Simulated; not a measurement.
# C3H7B: results and run times by method

C3H7B (SMILES CB1CC1) has 11 atoms, and is taken here as neutral and with spin multiplicity 3, which need not be its ground state. A run at the BHLYP/pcseg-2 level (218 basis functions) needed 9.0 s, on 2 threads of an AMD EPYC 7B13 (Zen 3).

Neighbour distances: C–C 1.55 Å, B–C 1.53 to 1.54 Å, C–H 1.09 to 1.10 Å. Single points, run with an electronic-structure code. Settings: unrestricted. Each one ran with 2 threads of an AMD EPYC 7B13 (Zen 3).

| Method | Basis | Energy (hartree) | Dipole (D) | Wall time | Notes |
| --- | --- | --- | --- | --- | --- |
| RPBE-D3(BJ) | STO-3G (27 functions) | −141.50347 | – | 0.75 s |  |
| BHLYP | pcseg-2 (218 functions) | −143.15253 | 1.21 | 9.0 s | also forces |

No cost ratio is given, since the runs differ in settings.

The BHLYP/pcseg-2 run was launched with `dft run in.yaml --threads 2 --pin off --events-out ev --progress --plain --max-ram 4352MiB`.

Each time is the wall time of a single run on a host shared with other jobs, which makes it rough. The times of the program are those of a development build of December 2026. Unless noted, its times include a search for a lower state from other starts. The results hold for the settings shown, and need not be converged.
